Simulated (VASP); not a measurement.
What LDA and r²SCAN cost for W8BC8

The system is a slab of composition W8BC8. A run at the r²SCAN level (17 atoms, 2×2×1 k mesh) took 9.8 min in VASP, with 1 MPI rank on an Intel Xeon 6975P-C (Granite Rapids).

Cell: 17 atoms, edges of 5.789, 5.664 and 17.178 Å, angles of 90°. Single point with forces and stress, computed with VASP 6.6.1. Settings: plane waves to 520 eV with PAW (B, C, W_sv); a 4×5×1 k mesh; no spin polarisation. LDA took 35 min with 1 MPI rank on an Intel Xeon Platinum 8488C (Sapphire Rapids). Result: no gap, largest force 0.674 eV/Å.

The forces show that the atoms are well away from equilibrium.

Another structure of this composition: 17 atoms, edges of 5.704, 5.704 and 15.201 Å, angles of 90°, 90° and 120°. Single point with forces, stress and fields on a grid, run with VASP 6.6.1. Settings: plane waves to 520 eV with PAW (B, C, W_sv); a 2×2×1 k mesh; no spin polarisation. r²SCAN took 9.8 min with 1 MPI rank on an Intel Xeon 6975P-C (Granite Rapids). Result: no gap, largest force 4.079 eV/Å.

The forces show that the atoms are well away from equilibrium. The time of r²SCAN includes a first step with PBE, which took 3.4 min.

Each step of the r²SCAN run was launched with:
    mpirun -np 1 vasp_std > vasp.out

Times are wall-clock times, each measured once on a host shared with other jobs, which makes it rough. The 2×2×1 mesh is coarse, and a denser one would cost more. Results belong to these settings; their convergence is not shown here.
